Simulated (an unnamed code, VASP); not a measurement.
# SrNbO3: results and run times by method

The system is a crystal of composition SrNbO3. A run at the HSE06 level (5 atoms, 4×4×4 k mesh) took 23 s in the unnamed code, on one NVIDIA H100 GPU and 2 threads of an AMD EPYC 7R13 (Zen 3).

Cell: 5 atoms, space group Pm-3m, edges of 4.070 Å, angles of 90°, 13.48 Å³ per atom. Single points with forces and stress, run with the unnamed code. Settings: a 4×4×4 k mesh; no spin polarisation.

| Method | Basis | Gap (eV) | Pressure (GPa) | Wall time | Hardware | Notes |
| --- | --- | --- | --- | --- | --- | --- |
| PBE | PAW, 420 eV | none | −0.4 | 1.4 s | 1 thread, Arm Neoverse V1 |  |
| r²SCAN | PAW, 500 eV | none | −3.7 | 4.2 s | 2 threads, AMD EPYC (Zen 3) |  |
| HSE06 | PAW, 420 eV | none | −5.8 | 23 s | 1 × NVIDIA H100 + 2 threads, AMD EPYC 7R13 (Zen 3) | also bands on a path |
| PBE0 | PAW, 420 eV | none | −6.0 | 10 s | 1 × NVIDIA H100 + 2 threads, AMD EPYC 7R13 (Zen 3) |  |

No ratio to PBE is drawn for r²SCAN, HSE06 or PBE0, since the runs differ in hardware and settings.

The starting cell is the same as above. Relaxations of cell and atoms, computed with VASP 6.6.1. Settings: plane waves to 600 eV with PAW (Nb_sv, O, Sr_sv); an 8×8×8 k mesh; no spin polarisation. Each one ran with 1 MPI rank on an AMD EPYC 9R45 (Zen 5).

| Method | Relaxed volume (Å³/atom) | Gap (eV) |
| --- | --- | --- |
| PBEsol | 12.97 | none |
| r²SCAN | 13.16 | none |

The cell relaxes to 13.16 Å³ per atom with r²SCAN, against 12.97 with PBEsol.

The r²SCAN (VASP) run was launched with `mpirun -np 1 vasp_std > vasp.out`.

Times are wall-clock times, each measured once on a shared host, where other jobs can slow it. Other jobs may have used the GPU too. The unnamed code was a development build of December 2026, and later builds may differ in speed. Results belong to these settings; their convergence is not shown here.
